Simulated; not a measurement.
The cost of calculations on CH4Ge2Si

CH4Ge2Si (SMILES [CH2]1[Si]2=[GeH][GeH]12) has 8 atoms, and is taken here as neutral and with spin multiplicity 1. A run at the r²SCAN-D4/def2-SVP level (116 basis functions) took 2.7 s, on 2 threads of an Intel Xeon Platinum 8259CL (Cascade Lake).

Neighbour distances include: Ge–Ge 2.67 Å, Ge–Si 2.46 to 2.66 Å, Ge–C 2.06 Å, Si–C 1.89 Å. Single points, computed with an electronic-structure code. Each run used 2 threads of an Intel Xeon Platinum 8259CL (Cascade Lake).

Method     Basis                     Energy (hartree)  HOMO–LUMO gap (eV)  Wall time  Notes
r²SCAN-D4  def2-SVP (116 functions)  −4483.24250       1.83                2.7 s      no search from other starts
HF         STO-3G (54 functions)     −4428.69928       –                   0.63 s

No cost ratio is given, since the runs differ in settings.

The r²SCAN-D4/def2-SVP run was launched with:
    dft run input.yaml --threads 2 --pin off --max-ram 4350MiB --events-out events.jsonl --progress --plain --runs-dir runs

Times are wall-clock times, each measured once on a host shared with other jobs, which makes it rough. The program was a development build of December 2026, and later builds may differ in speed. Unless noted, its times include a search for a lower state from other starts. Results belong to these settings; their convergence is not shown here.
